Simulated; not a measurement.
# ZrNH2I3 at 4 levels of theory: results, times and hardware

ZrNH2I3 (SMILES [NH2][Zr]([I])([I])[I]) has 7 atoms, and is taken here as neutral and with spin multiplicity 3, which need not be its ground state. A run at the PBE0/def2-SVPD level (175 basis functions) finished in 3.3 min, on 2 threads of an Arm Neoverse V1.

Neighbour distances: Zr–I 2.70 to 2.71 Å, Zr–N 1.98 Å, N–H 1.01 Å. Single points, computed with an electronic-structure code. Settings: unrestricted; core potential. Hardware for each run: 4 threads of an Arm Neoverse V2.
- SVWN5 (def2-mTZVP, 166 functions; also forces): 39 s; energy −994.21982 hartree, dipole 2.88 D
- wPBEh (def2-TZVPP, 265 functions): 2.2 min; energy −996.26141 hartree
- r²SCAN-D4 (def2-TZVP, 233 functions; also forces): 2.0 min; energy −996.64508 hartree, dipole 3.14 D

No ratio to SVWN5/def2-mTZVP is drawn for r²SCAN-D4/def2-TZVP, since the runs differ in settings.

Another geometry was used too. Neighbour distances: Zr–I 2.70 to 2.71 Å, Zr–N 1.98 Å, N–H 1.02 Å. Single point, computed with an electronic-structure code. Settings: def2-SVPD (175 functions); unrestricted; core potential. PBE0 took 3.3 min on 2 threads of an Arm Neoverse V1. Result: energy −996.16076 hartree.

The PBE0/def2-SVPD run was launched with `dft run input.yaml --threads 2 --pin off --max-ram 6090MiB --events-out events.jsonl --progress --plain --runs-dir runs`.

Times are wall-clock times, each measured once on a host shared with other jobs, which makes it rough. The program was a development build of December 2026, and later builds may differ in speed. Unless noted, its times include a search for a lower state from other starts. Results belong to these settings; their convergence is not shown here.
